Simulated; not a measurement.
# How long does r²SCAN take for Mg2Ti3O3?

The system is a periodic cell of composition Mg2Ti3O3. A run at the r²SCAN level (8 atoms, 12×6×4 k mesh) finished in 5.6 min, on 1 thread of an Intel Xeon 6975P-C (Granite Rapids).

Cell: 8 atoms, space group P1, edges of 2.847, 5.266 and 7.691 Å, angles of 71.6°, 85.1° and 76.5°, 13.30 Å³ per atom. Single points with forces and stress, computed with an electronic-structure code. Settings: no spin polarisation. Each run used 1 thread of an Intel Xeon 6975P-C (Granite Rapids).
- PBE (plane waves to 420 eV with PAW; 8×4×4 mesh): 16 s; no gap, pressure 0.0 GPa, largest force 0.022 eV/Å
- r²SCAN (plane waves to 500 eV with PAW; 12×6×4 mesh; also bands on a path, DOS, Bader charges, populations and fields on a grid): 5.6 min; no gap, pressure −2.6 GPa, largest force 0.189 eV/Å

No cost ratio is given, since the runs differ in settings.

The r²SCAN run was launched with `dft run input.yaml --threads 1 --pin off --max-ram 2560MiB --backend cpu --events-out ev --progress --plain --runs-dir out`.

Times are wall-clock times, each measured once on a shared host, where other jobs can slow it. The times of the program are those of a development build of December 2026. Results belong to these settings; their convergence is not shown here.
